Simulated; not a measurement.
# The cost of calculations on C3HLi

C3HLi (SMILES [Li][c]1[c][cH+]1) has 5 atoms, and is taken here with a charge of +1 and with spin multiplicity 2. A run at the CCSD(T)/def2-TZVP level (113 basis functions) took 15 s, on 2 threads of an Arm Neoverse N1. Every run below took under a minute.

Neighbour distances: C–C 1.32 to 1.43 Å, Li–C 2.06 Å, C–H 1.08 Å. Single points, run with an electronic-structure code. Settings: unrestricted. Hardware for each run: 2 threads of an Arm Neoverse N1.

| Method | Basis | Energy (hartree) | Correlation energy (hartree) | Wall time | Notes |
| --- | --- | --- | --- | --- | --- |
| PBE0 | def2-TZVPD (137 functions) | −121.90530 | – | 5.4 s | also forces |
| CCSD(T) | def2-TZVP (113 functions) | −121.79160 | −0.47101 | 15 s | 3 frozen orbitals |

No ratio is drawn from the two times, since the runs differ in settings.

Another geometry was used too. Neighbour distances: C–C 1.34 to 1.44 Å, Li–C 2.04 Å, C–H 1.07 Å. Single point, computed with an electronic-structure code. Settings: def2-SVP (56 functions); unrestricted; no search from other starts. r²SCAN-D4 took 2.3 s on 2 threads of an Arm Neoverse N1. Result: energy −121.85998 hartree.

The CCSD(T)/def2-TZVP run was launched with `dft run input.yaml --threads 2 --pin off --max-ram 4350MiB --events-out events.jsonl --progress --plain --runs-dir runs`.

Each time is the wall time of a single run on a shared host, where other jobs can slow it. The program was a development build of December 2026, and later builds may differ in speed. Unless noted, its times include a search for a lower state from other starts. The results hold for the settings shown, and need not be converged.
